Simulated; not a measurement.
# GaH2SeCl3 at 11 levels of theory: results, times and hardware

GaH2SeCl3 (SMILES [Cl][Ga-]([Cl])([Cl])[SeH2+]) has 7 atoms, and is taken here as neutral and with spin multiplicity 1. A run at the CCSD(T)/def2-TZVPP level (250 basis functions) finished in 4.4 min, on 4 threads of an AMD EPYC 7R43 (Zen 3). Every run below took under five minutes.

Neighbour distances: Ga–Se 2.63 Å, Ga–Cl 2.15 Å, Se–H 1.47 Å. Single points, run with an electronic-structure code. Each one ran with 4 threads of an AMD EPYC 7R43 (Zen 3).

| Method | Basis | Energy (hartree) | Correlation energy (hartree) | HOMO–LUMO gap (eV) | Dipole (D) | Wall time | Notes |
| --- | --- | --- | --- | --- | --- | --- | --- |
| LDA | def2-TZVPP (250 functions) | −5697.51842 | – | 5.11 | – | 1.4 s |  |
| revPBE-D4 | def2-TZVPP (250 functions) | −5707.85921 | – | 5.07 | – | 2.3 s |  |
| B97M-V | def2-TZVPP (250 functions) | −5707.27440 | – | 5.68 | – | 10 s |  |
| r²SCAN-D4 | def2-TZVPP (250 functions) | −5708.33150 | – | 5.66 | 5.00 | 5.5 s | also forces |
| HSE06-D4 | def2-TZVPP (250 functions) | −5707.43531 | – | 6.61 | – | 5.5 s |  |
| PBE0-D4 | def2-TZVPP (250 functions) | −5707.45609 | – | 7.39 | – | 5.0 s |  |
| ωB97X-V | def2-TZVPP (250 functions) | −5707.83566 | – | 11.85 | – | 10 s |  |
| PBE-QIDH | def2-TZVPP (250 functions) | −5706.55004 | – | – | – | 7.5 s | 33 frozen orbitals |
| MP2 | def2-QZVPP (448 functions) | −5704.79612 | −1.68237 | – | – | 27 s | 33 frozen orbitals |
| RPA@PBE | def2-TZVPP (250 functions) | −5704.59846 | −1.69624 | – | – | 5.5 s | 33 frozen orbitals |
| CCSD(T) | def2-TZVPP (250 functions) | −5704.15622 | −1.16736 | – | – | 4.4 min | 33 frozen orbitals |

On like hardware and at like settings, PBE-QIDH/def2-TZVPP took about 5.6 times as long as LDA/def2-TZVPP, RPA@PBE/def2-TZVPP about 4.1 times and CCSD(T)/def2-TZVPP about 200 times. No ratio to LDA/def2-TZVPP is drawn for r²SCAN-D4/def2-TZVPP or MP2/def2-QZVPP, since the runs differ in settings.

The CCSD(T)/def2-TZVPP run was launched with `dft run in.yaml --threads 4 --pin off --events-out ev --progress --plain --max-ram 11315MiB`.

Each time is the wall time of a single run on a host shared with other jobs, which makes it rough. The times of the program are those of a development build of December 2026. Unless noted, its times include a search for a lower state from other starts. Results belong to these settings; their convergence is not shown here.
